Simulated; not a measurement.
# C3H5AlO4: results and run times by method

C3H5AlO4 (SMILES [OH][AlH-]1[O]C=CC(=[OH+])[O]1) has 13 atoms, and is taken here as neutral and with spin multiplicity 1. A run at the r²SCAN-D4/def2-SVP level (141 basis functions) needed 3.6 s, on 2 threads of an Arm Neoverse V1. Every run below took under ten seconds.

Neighbour distances include: Al–O 1.64 to 1.85 Å, C–O 1.26 to 1.33 Å, C–C 1.37 to 1.41 Å, Al–H 1.51 Å. Single points, computed with an electronic-structure code. Each run used 2 threads of an Arm Neoverse V1.

| Method | Basis | Energy (hartree) | HOMO–LUMO gap (eV) | Wall time | Notes |
| --- | --- | --- | --- | --- | --- |
| r²SCAN-D4 | def2-SVP (141 functions) | −660.18082 | 4.12 | 3.6 s | no search from other starts |
| HF | STO-3G (49 functions) | −649.59841 | – | 0.30 s |  |

No cost ratio is given, since the runs differ in settings.

The r²SCAN-D4/def2-SVP run was launched with `dft run input.yaml --threads 2 --pin off --max-ram 6090MiB --events-out events.jsonl --progress --plain --runs-dir runs`.

Times are wall-clock times, each measured once on a shared host, where other jobs can slow it. The program was a development build of December 2026, and later builds may differ in speed. Unless noted, its times include a search for a lower state from other starts. Results belong to these settings; their convergence is not shown here.
